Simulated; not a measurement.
# InSiH2OF at 2 levels of theory: results, times and hardware

InSiH2OF has 6 atoms, and is taken here as neutral and with spin multiplicity 1. A run at the r²SCAN-D4/def2-SVP level (82 basis functions) needed 0.76 s, on 2 threads of an Intel Xeon 6975P-C (Granite Rapids). Every run below took under ten seconds.

Neighbour distances include: In–Si 3.14 Å, In–O 2.21 Å, Si–F 1.71 Å, Si–O 1.57 Å. Single points, computed with an electronic-structure code. Each one ran with 2 threads of an Intel Xeon 6975P-C (Granite Rapids).

| Method | Basis | Energy (hartree) | HOMO–LUMO gap (eV) | Wall time | Notes |
| --- | --- | --- | --- | --- | --- |
| r²SCAN-D4 | def2-SVP (82 functions) | −655.76969 | 4.53 | 0.76 s | no search from other starts; core potential |
| HF | STO-3G (48 functions) | −6141.53540 | – | 0.26 s |  |

No cost ratio is given, since the runs differ in settings.

The r²SCAN-D4/def2-SVP run was launched with `dft run input.yaml --threads 2 --pin off --max-ram 4350MiB --events-out events.jsonl --progress --plain --runs-dir runs`.

Each time is the wall time of a single run on a host shared with other jobs, which makes it rough. The times of the program are those of a development build of December 2026. Unless noted, its times include a search for a lower state from other starts. Results belong to these settings; their convergence is not shown here.
